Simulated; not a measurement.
# In2AsN: results and run times by method

The system is a crystal of composition In2AsN. A run at the HSE06 level (8 atoms, 4×4×4 k mesh) finished in 91 s, on one NVIDIA H100 GPU and 2 threads of an AMD EPYC 7R13 (Zen 3).

Cell: 8 atoms, space group I-42d, edges of 6.694 Å, angles of 130.7°, 130.7° and 72.3°, 21.06 Å³ per atom. Single points with forces, stress and bands on a path, computed with an electronic-structure code. Settings: no spin polarisation.

| Method | Basis | k mesh | Gap (eV) | Pressure (GPa) | Largest force (eV/Å) | Wall time | Hardware | Notes |
| --- | --- | --- | --- | --- | --- | --- | --- | --- |
| PBE | PAW, 420 eV | 6×6×6 | none | 2.7 | 0.016 | 25 s | 2 threads, AMD EPYC 7R13 (Zen 3) | also fields on a grid |
| r²SCAN | PAW, 500 eV | 6×6×6 | 0.09 | 0.0 | 0.001 | 24 s | 2 threads, AMD EPYC 7R13 (Zen 3) |  |
| HSE06 | PAW, 420 eV | 4×4×4 | 0.02 | −0.6 | 0.027 | 91 s | 1 × NVIDIA H100 + 2 threads, AMD EPYC 7R13 (Zen 3) |  |

No ratio to PBE is drawn for r²SCAN or HSE06, since the runs differ in hardware or settings.

Starting cell: 8 atoms, space group I-42d, edges of 6.758 Å, angles of 130.6°, 130.6° and 72.5°, 21.76 Å³ per atom. Relaxation of cell and atoms, computed with an electronic-structure code. Further output: fields on a grid. Settings: plane waves to 500 eV with PAW; a 6×6×6 k mesh; no spin polarisation. r²SCAN took 86 s on 2 threads of an AMD EPYC 7R13 (Zen 3). Result: relaxed volume 21.06 Å³/atom, gap 0.09 eV.

The r²SCAN (relaxation) run was launched with `dft run input.yaml --threads 2 --pin off --max-ram 29491MiB --backend cpu --events-out ev --progress --plain --runs-dir out`.

Each time is the wall time of a single run on a shared host, where other jobs can slow it. Other jobs may have used the GPU too. The times of the program are those of a development build of December 2026. Gaps are read on the k mesh, which can miss the band edges. Results belong to these settings; their convergence is not shown here.
